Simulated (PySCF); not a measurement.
# DyCl4: results and run times by method

DyCl4 has 5 atoms, and is taken here with a charge of −1 and with spin multiplicity 1. A run at the PBE0 level (105 basis functions) needed 13 s in PySCF, on 2 threads of an AMD EPYC 7571, building on an earlier run. Every run below took under a minute.

Neighbour distances: Dy–Cl 2.54 Å. Single points with forces, run with PySCF 2.14.0. Settings: Dy lcecp-1-SVP with ECP55, Cl def2-SVP (105 functions); density fitting; 9 f electrons in the core, outside the multiplicity; started from an earlier run. Each one ran with 2 threads of an AMD EPYC 7571.

| Method | Energy (hartree) | HOMO–LUMO gap (eV) | Wall time |
| --- | --- | --- | --- |
| revPBE | −1877.45061 | 5.99 | 13 s |
| TPSS | −1877.85258 | 6.32 | 17 s |
| CAM-B3LYP | −1877.78800 | 9.81 | 19 s |
| PBE0 | −1877.15662 | 7.94 | 13 s |

No ratio to revPBE is drawn for TPSS, CAM-B3LYP or PBE0, because of a start from an earlier run.

The PBE0 run was launched with `OMP_NUM_THREADS=2 python run.py`.

Times are wall-clock times, each measured once on a shared host, where other jobs can slow it. The results hold for the settings shown, and need not be converged.
